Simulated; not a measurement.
# Y2F6: results and run times by method

Y2F6 has 8 atoms, and is taken here as neutral and with spin multiplicity 1. A run at the CCSD(T)/def2-SVP level (146 basis functions) finished in 87 s, on 4 threads of an Arm Neoverse V2, building on an earlier run. Every run below took under five minutes.

Neighbour distances: Y–Y 3.51 Å, Y–F 1.99 to 2.19 Å. Single points, run with an electronic-structure code. Settings: no search from other starts; core potential; started from an earlier run. Each run used 4 threads of an Arm Neoverse V2.

| Method | Basis | Energy (hartree) | Correlation energy (hartree) | HOMO–LUMO gap (eV) | Dipole (D) | Wall time | Notes |
| --- | --- | --- | --- | --- | --- | --- | --- |
| BLYP-D4 | def2-TZVP (266 functions) | −676.52155 | – | 6.12 | – | 3.6 s |  |
| PBE-D4 | def2-TZVP (266 functions) | −676.05205 | – | 6.21 | 0.01 | 3.8 s | also forces |
| r²SCAN-D4 | def2-TZVP (266 functions) | −676.39939 | – | 7.09 | – | 7.0 s |  |
| HF | def2-TZVP (266 functions) | −673.30681 | – | 16.38 | – | 3.0 s |  |
| PBE0-D4 | def2-TZVP (266 functions) | −676.00789 | – | 8.94 | – | 4.8 s |  |
| B2PLYP | def2-TZVP (266 functions) | −676.13417 | – | – | – | 9.5 s | 6 frozen orbitals |
| MP2 | def2-TZVP (266 functions) | −675.30938 | −2.00256 | – | – | 5.5 s | 6 frozen orbitals |
| CCSD(T) | def2-SVP (146 functions) | −674.08639 | −1.52767 | – | – | 87 s | 6 frozen orbitals |

No ratio to PBE-D4/def2-TZVP is drawn for the higher levels, since the runs differ in settings.

The CCSD(T)/def2-SVP run was launched with `dft run in.yaml --threads 4 --pin off --events-out ev --progress --plain --max-ram 4787MiB`.

Each time is the wall time of a single run on a shared host, where other jobs can slow it. The times of the program are those of a development build of December 2026. Results belong to these settings; their convergence is not shown here.
